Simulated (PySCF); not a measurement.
# HfBr3 at 9 levels of theory: results, times and hardware

HfBr3 has 4 atoms, and is taken here as neutral and with spin multiplicity 2. A run at the CCSD(T)/def2-SVP level (128 basis functions) took 5.5 min in PySCF, on 2 threads of an Intel Xeon Platinum 8488C (Sapphire Rapids). Every run below took under ten minutes.

Neighbour distances: Hf–Br 2.47 to 2.48 Å. Single points, run with PySCF 2.14.0. Settings: unrestricted; density fitting; core potential. Hardware for each run: 2 threads of an Intel Xeon Platinum 8488C (Sapphire Rapids).

| Method | Basis | Energy (hartree) | Correlation energy (hartree) | Wall time | Notes |
| --- | --- | --- | --- | --- | --- |
| PBE-D4 | def2-TZVPP (200 functions) | −7769.55787 | – | 21 s |  |
| SVWN5 | def2-TZVPP (200 functions) | −7759.95034 | – | 14 s |  |
| r²SCAN-D4 | def2-TZVPP (200 functions) | −7770.67943 | – | 29 s |  |
| B3LYP-D4 | def2-TZVPP (200 functions) | −7770.80253 | – | 18 s |  |
| M06-2X | def2-TZVPP (200 functions) | −7770.72474 | – | 31 s |  |
| ωB97M-V | def2-TZVPP (200 functions) | −7770.18567 | – | 59 s |  |
| B2PLYP | def2-TZVPP (200 functions) | −7769.33784 | – | 2.2 min | 42 frozen orbitals |
| MP2 | def2-TZVPP (200 functions) | −7765.73320 | −0.76110 | 74 s | 42 frozen orbitals |
| CCSD(T) | def2-SVP (128 functions) | −7764.59786 | −0.58923 | 5.5 min | 42 frozen orbitals |

With matching settings and hardware, ωB97M-V/def2-TZVPP took about 2.8 times as long as PBE-D4/def2-TZVPP, B2PLYP/def2-TZVPP about 6.2 times and MP2/def2-TZVPP about 3.5 times. No ratio to PBE-D4/def2-TZVPP is drawn for CCSD(T)/def2-SVP, since the runs differ in settings.

The CCSD(T)/def2-SVP run was launched with `python input.py`.

Each time is the wall time of a single run on a shared host, where other jobs can slow it. Results belong to these settings; their convergence is not shown here.
